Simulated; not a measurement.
# How long does CCSD(T) take for C4H5FN2O?

C4H5FN2O (SMILES FCOc1ccn[nH]1) has 13 atoms, and is taken here as neutral and with spin multiplicity 1. A run at the CCSD(T)/def2-SVP level (137 basis functions) needed 32 s, on 4 threads of an Arm Neoverse V1. Every run below took under a minute.

Neighbour distances include: C–F 1.37 Å, C–O 1.36 to 1.39 Å, N–N 1.35 Å, C–N 1.33 to 1.36 Å. Single points, computed with an electronic-structure code. Each run used 4 threads of an Arm Neoverse V1.
- MP2 (def2-TZVPP, 318 functions; 8 frozen orbitals): 7.8 s; energy −439.23378 hartree, correlation energy −1.52180 hartree
- CCSD(T) (def2-SVP, 137 functions; 8 frozen orbitals): 32 s; energy −438.49305 hartree, correlation energy −1.29472 hartree

No ratio is drawn from the two times, since the runs differ in settings.

Another geometry was used too. Neighbour distances include: C–F 1.35 Å, C–O 1.36 to 1.39 Å, N–N 1.34 Å, C–N 1.31 to 1.35 Å. Single point, computed with an electronic-structure code. Settings: def2-SVP (137 functions); no search from other starts. r²SCAN-D4 took 1.7 s on 4 threads of an Arm Neoverse V1. Result: energy −439.40644 hartree.

The CCSD(T)/def2-SVP run was launched with `dft run input.yaml --threads 4 --pin off --max-ram 7830MiB --events-out events.jsonl --progress --plain --runs-dir runs`.

Times are wall-clock times, each measured once on a shared host, where other jobs can slow it. The program was a development build of December 2026, and later builds may differ in speed. Unless noted, its times include a search for a lower state from other starts. The results hold for the settings shown, and need not be converged.
